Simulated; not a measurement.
# What PBE and r²SCAN cost for SnH3F

SnH3F (SMILES [F][SnH3]) has 5 atoms, and is taken here as neutral and with spin multiplicity 3, which need not be its ground state. A run at the r²SCAN/def2-TZVP level (99 basis functions) finished in 30 s, on 1 thread of an AMD EPYC 9R45 (Zen 5). Every run below took under five minutes.

Neighbour distances: Sn–F 1.93 Å, Sn–H 1.70 Å. Single points, run with an electronic-structure code. Settings: unrestricted.

| Method | Basis | Energy (hartree) | Correlation energy (hartree) | Wall time | Hardware | Notes |
| --- | --- | --- | --- | --- | --- | --- |
| BLYP | STO-3G (35 functions) | −6065.06227 | – | 14 s | 1 thread, Arm Neoverse V2 |  |
| PBE | STO-3G (35 functions) | −6064.52503 | – | 15 s | 1 thread, Arm Neoverse V2 |  |
| r²SCAN | def2-TZVP (99 functions) | −315.79539 | – | 30 s | 1 thread, AMD EPYC 9R45 (Zen 5) | core potential |
| HF | STO-3G (35 functions) | −6062.83222 | – | 4.5 s | 1 thread, Arm Neoverse V2 |  |
| B3LYP | STO-3G (35 functions) | −6065.23250 | – | 39 s | 1 thread, Arm Neoverse V2 |  |
| BHLYP | STO-3G (35 functions) | −6065.39991 | – | 58 s | 1 thread, Arm Neoverse V2 |  |
| PBE0 | STO-3G (35 functions) | −6064.87668 | – | 46 s | 1 thread, Arm Neoverse V2 |  |
| B2PLYP | STO-3G (35 functions) | −6064.64280 | – | 86 s | 1 thread, Arm Neoverse V2 | 19 frozen orbitals |
| MP2 | STO-3G (35 functions) | −6062.86639 | −0.03417 | 12 s | 1 thread, Arm Neoverse V2 | 19 frozen orbitals |
| RPA@PBE | STO-3G (35 functions) | −6062.92402 | −0.16450 | 14 s | 1 thread, Arm Neoverse V2 | 19 frozen orbitals |
| CCSD(T) | STO-3G (35 functions) | −6062.88731 | −0.05509 | 12 s | 1 thread, Arm Neoverse V2 | 19 frozen orbitals |
| CCSDT | STO-3G (35 functions) | −6062.88758 | −0.05536 | 15 s | 1 thread, Arm Neoverse V2 | 19 frozen orbitals |
| CCSDT(Q) | STO-3G (35 functions) | −6062.88760 | −0.05538 | 16 s | 1 thread, Arm Neoverse V2 | 19 frozen orbitals |
| full CI | STO-3G (35 functions) | −6062.88760 | – | 28 s | 1 thread, Arm Neoverse V2 | 19 frozen orbitals |

No ratio to PBE/STO-3G is drawn for the higher levels, because of different hardware or settings or searches for a lower state. CCSDT(Q)/STO-3G lies 0.29 millihartree below CCSD(T)/STO-3G.

The r²SCAN/def2-TZVP run was launched with `dft run job.yaml --threads 1 --pin off --max-ram 2610MiB --events-out events.jsonl --progress --plain --runs-dir runs`.

Each time is the wall time of a single run on a host shared with other jobs, which makes it rough. The program was a development build of December 2026, and later builds may differ in speed. Unless noted, its times include a search for a lower state from other starts. Results belong to these settings; their convergence is not shown here.
